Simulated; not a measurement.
# Cu2Zn5: results and run times by method

Cu2Zn5 has 7 atoms, and is taken here with a charge of −1 and with spin multiplicity 2. A run at the PBE0-D4/def2-TZVPD level (351 basis functions) took 2.6 min, on 4 threads of an Arm Neoverse N1. Every run below took under five minutes.

Neighbour distances: Zn–Zn 2.63 to 2.73 Å, Cu–Zn 2.44 to 3.00 Å, Cu–Cu 2.36 Å. Single points, run with an electronic-structure code. Settings: def2-TZVPD (351 functions); unrestricted; no search from other starts. Hardware for each run: 4 threads of an Arm Neoverse N1.

| Method | Energy (hartree) | Wall time | Notes |
| --- | --- | --- | --- |
| LDA | −12158.28676 | 28 s | started from an earlier run |
| PBE-D4 | −12176.41356 | 54 s | started from an earlier run |
| PBE0-D4 | −12176.44552 | 2.6 min |  |

No ratio to PBE-D4 is drawn for PBE0-D4, since the runs differ in settings. The highest filled level lies above zero in at least one run, where the extra charge is then held only by the finite basis.

The PBE0-D4 run was launched with `dft run in.yaml --threads 4 --pin off --events-out ev --progress --plain --max-ram 8704MiB`.

Each time is the wall time of a single run on a shared host, where other jobs can slow it. The times of the program are those of a development build of December 2026. Results belong to these settings; their convergence is not shown here.
